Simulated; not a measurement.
GaSnH2OCl2: results and run times by method

GaSnH2OCl2 has 7 atoms, and is taken here with a charge of +1 and with spin multiplicity 3, which need not be its ground state. A run at the PBE0/def2-TZVPD level (260 basis functions) needed 3.5 min, on 2 threads of an Arm Neoverse N1. Every run below took under five minutes.

Neighbour distances include: Sn–Cl 2.47 to 2.91 Å, Sn–O 2.12 Å, Ga–O 2.11 Å, Cl–H 1.30 Å. Single point, run with an electronic-structure code. Settings: def2-TZVPD (260 functions); unrestricted; core potential. PBE0 took 3.5 min on 2 threads of an Arm Neoverse N1. Result: energy −3135.17878 hartree.

Another geometry was used too. Neighbour distances include: Sn–Cl 2.39 to 2.68 Å, Sn–O 2.28 Å, Ga–O 2.15 Å, Cl–H 1.27 Å. Single point, run with an electronic-structure code. Settings: def2-SVP (118 functions); unrestricted; no search from other starts; core potential. r²SCAN-D4 took 15 s on 2 threads of an Arm Neoverse N1. Result: energy −3135.11738 hartree.

The PBE0/def2-TZVPD run was launched with:
    dft run input.yaml --threads 2 --pin off --max-ram 4350MiB --events-out events.jsonl --progress --plain --runs-dir runs

Each time is the wall time of a single run on a shared host, where other jobs can slow it. The times of the program are those of a development build of December 2026. Unless noted, its times include a search for a lower state from other starts. Results belong to these settings; their convergence is not shown here.
